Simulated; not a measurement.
# What PBE and r²SCAN cost for LaFeSi

The system is a crystal of composition LaFeSi. A relaxation of cell and atoms at the r²SCAN level (6 atoms, 8×8×4 k mesh) took 3.1 min, on 8 threads of an Intel Xeon Platinum 8488C (Sapphire Rapids).

Starting cell: 6 atoms, space group P4/nmm, edges of 4.154, 4.154 and 7.331 Å, angles of 90°, 21.08 Å³ per atom. Relaxations of cell and atoms, computed with an electronic-structure code. Further output: populations. Settings: spin-polarised.
- PBE (plane waves to 420 eV with PAW; 6×6×4 mesh): 36 s on 8 threads of an Intel Xeon Platinum 8488C (Sapphire Rapids); relaxed volume 20.15 Å³/atom, no gap, net moment 0.00 μB
- PBEsol (plane waves to 420 eV with PAW; 6×6×4 mesh): 15 s on 8 threads of an Intel Xeon 6975P-C (Granite Rapids); relaxed volume 19.22 Å³/atom, no gap, net moment 0.00 μB
- r²SCAN (plane waves to 500 eV with PAW; 8×8×4 mesh): 3.1 min on 8 threads of an Intel Xeon Platinum 8488C (Sapphire Rapids); relaxed volume 20.97 Å³/atom, no gap, net moment 5.57 μB

No ratio to PBE is drawn for r²SCAN, since the runs differ in settings.

The r²SCAN run was launched with `dft run input.yaml --threads 8 --pin off --max-ram 14336MiB --backend cpu --events-out ev --progress --plain --runs-dir out`.

Each time is the wall time of a single run on a host shared with other jobs, which makes it rough. The times of the program are those of a development build of December 2026. With spin, its times can include a search for a lower state. Some runs may not have reached the lowest state. The results hold for the settings shown, and need not be converged.
